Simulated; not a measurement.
# The cost of calculations on CH2SeZn

CH2SeZn has 5 atoms, and is taken here as neutral and with spin multiplicity 1. A geometry optimisation at the PBE0-D4/def2-TZVP level (139 basis functions) took 40 s, on 2 threads of an Arm Neoverse V2.

Neighbour distances: C–Se 1.80 Å, Zn–C 2.25 Å, C–H 1.09 Å. Single points, run with an electronic-structure code. Each run used 1 thread of an AMD EPYC (Zen 3).
- r²SCAN-D4 (def2-SVP, 87 functions; no search from other starts): 6.6 s; energy −4219.57459 hartree
- HF (STO-3G, 43 functions): 17 s; energy −4169.27169 hartree

No ratio is drawn from the two times, since the runs differ in settings. A busy host probably lengthened the run of HF/STO-3G.

Neighbour distances at the start: C–Se 1.80 Å, Zn–C 2.38 Å, C–H 1.11 Å. Geometry optimisation, computed with an electronic-structure code. Settings: def2-TZVP (139 functions). PBE0-D4 took 40 s on 2 threads of an Arm Neoverse V2. Result: energy −4219.64530 hartree, dipole 1.63 D.

The PBE0-D4/def2-TZVP run was launched with `dft run in.yaml --threads 2 --pin off --events-out ev --progress --plain --max-ram 4352MiB`.

Times are wall-clock times, each measured once on a host shared with other jobs, which makes it rough. The program was a development build of December 2026, and later builds may differ in speed. Unless noted, its times include a search for a lower state from other starts. Results belong to these settings; their convergence is not shown here.
